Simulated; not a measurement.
# The cost of calculations on PoO

The system is a crystal of composition PoO. A relaxation at fixed volume at the r²SCAN level (2 atoms, 12×12×10 k mesh) took 48 s, on 2 threads of an Arm Neoverse V2. Every run below took under a minute.

Starting cell: 2 atoms, space group P-6m2, edges of 3.369, 3.369 and 3.577 Å, angles of 90°, 90° and 120°, 17.58 Å³ per atom. Relaxations at fixed volume, run with an electronic-structure code. Settings: plane waves to 600 eV with PAW; a 12×12×10 k mesh; no spin polarisation. Each one ran with 2 threads of an Arm Neoverse V2.
- PBE: 24 s; no gap
- r²SCAN: 48 s; no gap

No cost ratio is given, since the runs differ in settings.

The r²SCAN run was launched with `dft run input.yaml --threads 2 --pin off --max-ram 3072MiB --backend cpu --events-out ev --progress --plain --runs-dir out`.

Each time is the wall time of a single run on a shared host, where other jobs can slow it. The times of the program are those of a development build of December 2026. The results hold for the settings shown, and need not be converged.
